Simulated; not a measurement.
# C5H6ClFO at 3 levels of theory: results, times and hardware

C5H6ClFO (SMILES CC(C)=C(Cl)C(=O)F) has 14 atoms, and is taken here as neutral and with spin multiplicity 1. A run at the CCSD(T)/def2-SVP level (146 basis functions) finished in 37 s, on 4 threads of an Arm Neoverse V2.

Neighbour distances include: C–Cl 1.75 Å, C–F 1.36 Å, C–O 1.20 Å, C–C 1.37 to 1.51 Å. Single points, computed with an electronic-structure code. Hardware for each run: 4 threads of an Arm Neoverse V2.

| Method | Basis | Energy (hartree) | Correlation energy (hartree) | Wall time | Notes |
| --- | --- | --- | --- | --- | --- |
| MP2 | def2-TZVPP (343 functions) | −828.26493 | −1.48694 | 9.9 s | 12 frozen orbitals |
| CCSD(T) | def2-SVP (146 functions) | −827.46428 | −1.27208 | 37 s | 12 frozen orbitals |

No cost ratio is given, since the runs differ in settings.

Another geometry was used too. Neighbour distances include: C–Cl 1.74 Å, C–F 1.36 Å, C–O 1.19 Å, C–C 1.35 to 1.49 Å. Single point, run with an electronic-structure code. Settings: def2-SVP (146 functions); no search from other starts. r²SCAN-D4 took 1.9 s on 4 threads of an Arm Neoverse V2. Result: energy −828.76707 hartree.

The CCSD(T)/def2-SVP run was launched with `dft run input.yaml --threads 4 --pin off --max-ram 7830MiB --events-out events.jsonl --progress --plain --runs-dir runs`.

Each time is the wall time of a single run on a shared host, where other jobs can slow it. The program was a development build of December 2026, and later builds may differ in speed. Unless noted, its times include a search for a lower state from other starts. The results hold for the settings shown, and need not be converged.
